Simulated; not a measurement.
# C2H6CdFN: results and run times by method

C2H6CdFN has 11 atoms, and is taken here with a charge of +1 and with spin multiplicity 2. A run at the B2GP-PLYP/def2-mTZVPP level (149 basis functions) finished in 35 s, on 4 threads of an Intel Xeon Platinum 8488C (Sapphire Rapids). Every run below took under a minute.

Neighbour distances: Cd–F 1.94 Å, Cd–N 2.00 Å, C–N 1.44 Å, C–H 1.09 to 1.10 Å. Single point, run with an electronic-structure code. Settings: def2-mTZVPP (149 functions); restricted open-shell; core potential. r²SCAN50 took 3.9 s on 4 threads of an Intel Xeon Platinum 8488C (Sapphire Rapids). Result: energy −401.77404 hartree.

Another geometry was used too. Neighbour distances: Cd–F 2.03 Å, Cd–N 1.97 Å, C–N 1.29 to 1.60 Å, C–H 1.08 to 1.26 Å. The geometry need not be a minimum. Single point with forces, run with an electronic-structure code. Settings: def2-mTZVPP (149 functions); unrestricted; core potential. B2GP-PLYP (4 frozen orbitals) took 35 s on 4 threads of an Intel Xeon Platinum 8488C (Sapphire Rapids). Result: energy −401.35044 hartree.

The B2GP-PLYP run was launched with `dft run in.yaml --threads 4 --pin off --events-out ev --progress --plain --max-ram 11315MiB`.

Times are wall-clock times, each measured once on a host shared with other jobs, which makes it rough. The times of the program are those of a development build of December 2026. Unless noted, its times include a search for a lower state from other starts. The results hold for the settings shown, and need not be converged.
